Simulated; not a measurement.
The cost of calculations on Mg10H6O13

Mg10H6O13 has 29 atoms, and is taken here with a charge of −1 and with spin multiplicity 2. A run at the PBE0-D4/def2-TZVP level (759 basis functions) finished in 8.0 s, on one NVIDIA H100 GPU and 2 threads of an AMD EPYC 7R13 (Zen 3). Every run below took under a minute.

Neighbour distances: Mg–Mg 2.67 to 3.51 Å, Mg–O 1.90 to 2.29 Å, O–H 0.97 to 0.98 Å. Single points, computed with an electronic-structure code. Settings: def2-TZVP (759 functions); unrestricted; no search from other starts; density fitting. Each run used one NVIDIA H100 GPU and 2 threads of an AMD EPYC 7R13 (Zen 3).

Method      Energy (hartree)  Wall time  Notes
PBE-D4      −2981.99361       8.5 s      started from an earlier run
PBE0-D4     −2982.13635       8.0 s
r²SCAN0-D4  −2983.32078       15 s       started from an earlier run

No ratio to PBE-D4 is drawn for PBE0-D4 or r²SCAN0-D4, because of different settings or a start from an earlier run. The highest filled level lies above zero in at least one run, where the extra charge is then held only by the finite basis.

The PBE0-D4 run was launched with:
    dft run in.yaml --threads 2 --pin off --events-out ev --progress --plain --max-ram 22528MiB --backend cuda --devices 0, --max-vram 18GiB

Times are wall-clock times, each measured once on a host shared with other jobs, which makes it rough. Other jobs may have used the GPU too. The times of the program are those of a development build of December 2026. The results hold for the settings shown, and need not be converged.
